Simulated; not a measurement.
# C3H11NSn: results and run times by method

C3H11NSn (SMILES [CH3][SnH-][NH+](C)C) has 16 atoms, and is taken here as neutral and with spin multiplicity 1. A run at the r²SCAN-D4/def2-SVP level (137 basis functions) finished in 3.6 s, on 2 threads of an Arm Neoverse V1. Every run below took under ten seconds.

Neighbour distances include: Sn–N 2.45 Å, Sn–C 2.26 Å, C–N 1.45 Å, Sn–H 1.81 Å. Single points, run with an electronic-structure code. Hardware for each run: 2 threads of an Arm Neoverse V1.

| Method | Basis | Energy (hartree) | Wall time | Notes |
| --- | --- | --- | --- | --- |
| r²SCAN-D4 | def2-SVP (137 functions) | −389.80479 | 3.6 s | no search from other starts; core potential |
| HF | STO-3G (58 functions) | −6135.62419 | 0.68 s |  |

No cost ratio is given, since the runs differ in settings.

The r²SCAN-D4/def2-SVP run was launched with `dft run input.yaml --threads 2 --pin off --max-ram 4350MiB --events-out events.jsonl --progress --plain --runs-dir runs`.

Times are wall-clock times, each measured once on a host shared with other jobs, which makes it rough. The program was a development build of December 2026, and later builds may differ in speed. Unless noted, its times include a search for a lower state from other starts. Results belong to these settings; their convergence is not shown here.
